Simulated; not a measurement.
# Timings for Pt2H: PBE, CCSD(T) and more

Pt2H has 3 atoms, and is taken here as neutral and with spin multiplicity 2. A run at the CCSD(T)/def2-TZVPPD level (135 basis functions) finished in 86 s, on 4 threads of an Arm Neoverse V2, building on an earlier run. Every run below took under five minutes.

Neighbour distances: Pt–Pt 2.42 Å, Pt–H 1.55 Å. Single points, run with an electronic-structure code. Settings: unrestricted; core potential. Each run used 4 threads of an Arm Neoverse V2.
- PBE-D4 (def2-TZVPD, 95 functions; no search from other starts; started from an earlier run): 6.5 s; energy −239.34580 hartree
- r²SCAN-D4 (def2-TZVPD, 95 functions; no search from other starts; started from an earlier run): 16 s; energy −239.34921 hartree
- PBE0-D4 (def2-TZVPD, 95 functions): 7.0 s; energy −239.22036 hartree
- CCSD(T) (def2-TZVPPD, 135 functions; no frozen orbitals; no search from other starts; started from an earlier run): 86 s; energy −238.55938 hartree, correlation energy −1.17927 hartree

No ratio to PBE-D4/def2-TZVPD is drawn for r²SCAN-D4/def2-TZVPD, PBE0-D4/def2-TZVPD or CCSD(T)/def2-TZVPPD, because of different settings or a start from an earlier run. ⟨S²⟩ of the unrestricted determinant reaches 1.02, against 0.75 for a pure spin state. The T1 diagnostic reaches 0.051, so coupled cluster is less dependable here than usual.

The CCSD(T)/def2-TZVPPD run was launched with `dft run in.yaml --threads 4 --pin off --events-out ev --progress --plain --max-ram 3916MiB`.

Each time is the wall time of a single run on a shared host, where other jobs can slow it. The times of the program are those of a development build of December 2026. Unless noted, its times include a search for a lower state from other starts. Results belong to these settings; their convergence is not shown here.
